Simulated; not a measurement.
The cost of calculations on C6H6BOP

C6H6BOP (SMILES [BH2-]1[O+]=Cc2cccpc21) has 15 atoms, and is taken here as neutral and with spin multiplicity 1. A run at the CCSD(T)/def2-SVP level (160 basis functions) took 83 s, on 2 threads of an Arm Neoverse V2. Every run below took under five minutes.

Neighbour distances include: C–P 1.75 to 1.76 Å, C–O 1.27 Å, B–O 1.56 Å, C–C 1.39 to 1.44 Å. Single points, computed with an electronic-structure code. Each one ran with 2 threads of an Arm Neoverse V2.

Method   Basis                       Energy (hartree)  Correlation energy (hartree)  Wall time  Notes
MP2      def2-TZVPP (374 functions)  −672.51217        −1.42394                      23 s       13 frozen orbitals
CCSD(T)  def2-SVP (160 functions)    −671.87444        −1.27167                      83 s       13 frozen orbitals

No cost ratio is given, since the runs differ in settings.

Another geometry was used too. Neighbour distances include: C–P 1.73 to 1.75 Å, C–O 1.25 Å, B–O 1.53 Å, C–C 1.37 to 1.42 Å. Single point, run with an electronic-structure code. Settings: def2-SVP (160 functions); no search from other starts. r²SCAN-D4 took 4.2 s on 2 threads of an Arm Neoverse V2. Result: energy −673.10676 hartree, HOMO–LUMO gap 2.87 eV.

The CCSD(T)/def2-SVP run was launched with:
    dft run input.yaml --threads 2 --pin off --max-ram 5220MiB --events-out events.jsonl --progress --plain --runs-dir runs

Each time is the wall time of a single run on a shared host, where other jobs can slow it. The program was a development build of December 2026, and later builds may differ in speed. Unless noted, its times include a search for a lower state from other starts. Results belong to these settings; their convergence is not shown here.
